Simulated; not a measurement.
# C2HF2: results and run times by method

C2HF2 has 5 atoms, and is taken here with a charge of −1 and with spin multiplicity 1. A geometry optimisation at the PBE0-D4/def2-TZVPD level (163 basis functions) finished in 20 s, on 2 threads of an Intel Xeon 6975P-C (Granite Rapids). Every run below took under a minute.

Neighbour distances: C–F 1.35 Å, C–C 1.26 Å, C–H 1.08 Å. No bond of normal length joins C2HF and F, which come within 1.67 Å. Single points, computed with an electronic-structure code. Each run used 1 thread of an Arm Neoverse N1.

| Method | Basis | Energy (hartree) | Wall time | Notes |
| --- | --- | --- | --- | --- |
| r²SCAN-D4 | def2-SVPD (94 functions) | −276.10146 | 3.0 s | no search from other starts |
| HF | STO-3G (21 functions) | −271.14291 | 0.18 s |  |

No ratio is drawn from the two times, since the runs differ in settings.

Neighbour distances at the start: C–F 1.33 Å, C–C 1.24 Å, C–H 1.30 Å. No bond of normal length joins C2HF and F, which come within 1.24 Å. Geometry optimisation, run with an electronic-structure code. Settings: def2-TZVPD (163 functions). PBE0-D4 took 20 s on 2 threads of an Intel Xeon 6975P-C (Granite Rapids). Result: energy −276.26985 hartree.

The PBE0-D4/def2-TZVPD run was launched with `dft run in.yaml --threads 2 --pin off --events-out ev --progress --plain --max-ram 4352MiB`.

Times are wall-clock times, each measured once on a shared host, where other jobs can slow it. The times of the program are those of a development build of December 2026. Unless noted, its times include a search for a lower state from other starts. Results belong to these settings; their convergence is not shown here.
